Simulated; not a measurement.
# How long does r²SCAN take for GaNHOCl?

GaNHOCl has 5 atoms, and is taken here as neutral and with spin multiplicity 1. A run at the r²SCAN-D4/def2-SVP level (83 basis functions) needed 2.6 s, on 1 thread of an Arm Neoverse V1.

Neighbour distances: Ga–Cl 2.15 Å, Ga–O 1.95 Å, N–O 1.27 Å, N–H 1.04 Å. Single points, computed with an electronic-structure code. Hardware for each run: 1 thread of an Arm Neoverse V1.

| Method | Basis | Energy (hartree) | Wall time | Notes |
| --- | --- | --- | --- | --- |
| r²SCAN-D4 | def2-SVP (83 functions) | −2514.99094 | 2.6 s | no search from other starts |
| HF | STO-3G (38 functions) | −2483.53809 | 0.70 s |  |

No cost ratio is given, since the runs differ in settings.

The r²SCAN-D4/def2-SVP run was launched with `dft run input.yaml --threads 1 --pin off --max-ram 2610MiB --events-out events.jsonl --progress --plain --runs-dir runs`.

Times are wall-clock times, each measured once on a host shared with other jobs, which makes it rough. The program was a development build of December 2026, and later builds may differ in speed. Unless noted, its times include a search for a lower state from other starts. The results hold for the settings shown, and need not be converged.
